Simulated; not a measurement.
GeH2Br: results and run times by method

GeH2Br has 4 atoms, and is taken here with a charge of +1 and with spin multiplicity 5, which need not be its ground state. A run at the CCSDT(Q)/cc-pVTZ level (114 basis functions) finished in 32 s, on one NVIDIA H100 GPU and 2 threads of an AMD EPYC 7R13 (Zen 3). Every run below took under a minute.

Neighbour distances: Ge–Br 2.79 Å, Ge–H 1.57 to 1.65 Å. Single points, run with an electronic-structure code.

Method           Basis                    Energy (hartree)  Correlation energy (hartree)  Wall time  Hardware                                            Notes
PBE              cc-pVTZ (114 functions)  −4651.21395       –                             5.5 s      1 × NVIDIA H100 + 2 threads, AMD EPYC 7R13 (Zen 3)  unrestricted
B97M-V           cc-pVTZ (114 functions)  −4651.05630       –                             17 s       1 × NVIDIA H100 + 2 threads, AMD EPYC 7R13 (Zen 3)  unrestricted
r²SCAN           cc-pVTZ (114 functions)  −4651.89434       –                             6.5 s      1 × NVIDIA H100 + 2 threads, AMD EPYC 7R13 (Zen 3)  unrestricted
HF               cc-pVTZ (114 functions)  −4648.56567       –                             16 s       1 thread, AMD EPYC 7R13 (Zen 3)                     unrestricted
B3LYP            cc-pVTZ (114 functions)  −4651.99054       –                             4.7 s      1 × NVIDIA H100 + 2 threads, AMD EPYC 7R13 (Zen 3)  unrestricted
PBE0             cc-pVTZ (114 functions)  −4651.35583       –                             10 s       1 × NVIDIA H100 + 2 threads, AMD EPYC 7R13 (Zen 3)  unrestricted
ωB97M-V          cc-pVTZ (114 functions)  −4651.64174       –                             8.0 s      1 × NVIDIA H100 + 2 threads, AMD EPYC 7R13 (Zen 3)  unrestricted
B2PLYP           cc-pVTZ (114 functions)  −4651.07941       –                             10 s       1 × NVIDIA H100 + 2 threads, AMD EPYC 7R13 (Zen 3)  28 frozen orbitals; unrestricted
RPA@PBE          cc-pVTZ (114 functions)  −4648.95893       −0.43676                      16 s       1 × NVIDIA H100 + 2 threads, AMD EPYC 7R13 (Zen 3)  28 frozen orbitals; unrestricted
SC-NEVPT2(12,8)  cc-pVDZ (64 functions)   −4648.55562       –                             6.5 s      1 thread, Arm Neoverse V2                           frozen core; restricted open-shell
CCSD(T)          cc-pVTZ (114 functions)  −4648.82230       −0.25664                      14 s       1 × NVIDIA H100 + 2 threads, AMD EPYC 7R13 (Zen 3)  28 frozen orbitals; unrestricted
CCSDT(Q)         cc-pVTZ (114 functions)  −4648.82414       −0.25847                      32 s       1 × NVIDIA H100 + 2 threads, AMD EPYC 7R13 (Zen 3)  28 frozen orbitals; unrestricted

No ratio to PBE/cc-pVTZ is drawn for the higher levels, because of different hardware or settings or searches for a lower state. CCSDT(Q)/cc-pVTZ lies 1.84 millihartree below CCSD(T)/cc-pVTZ.

The CCSDT(Q)/cc-pVTZ run was launched with:
    dft run in.yaml --threads 2 --pin off --events-out ev --progress --plain --max-ram 24576MiB --backend cuda --devices 0, --max-vram 18GiB

Each time is the wall time of a single run on a shared host, where other jobs can slow it. Other jobs may have used the GPU too. The times of the program are those of a development build of December 2026. Unless noted, its times include a search for a lower state from other starts. The results hold for the settings shown, and need not be converged.
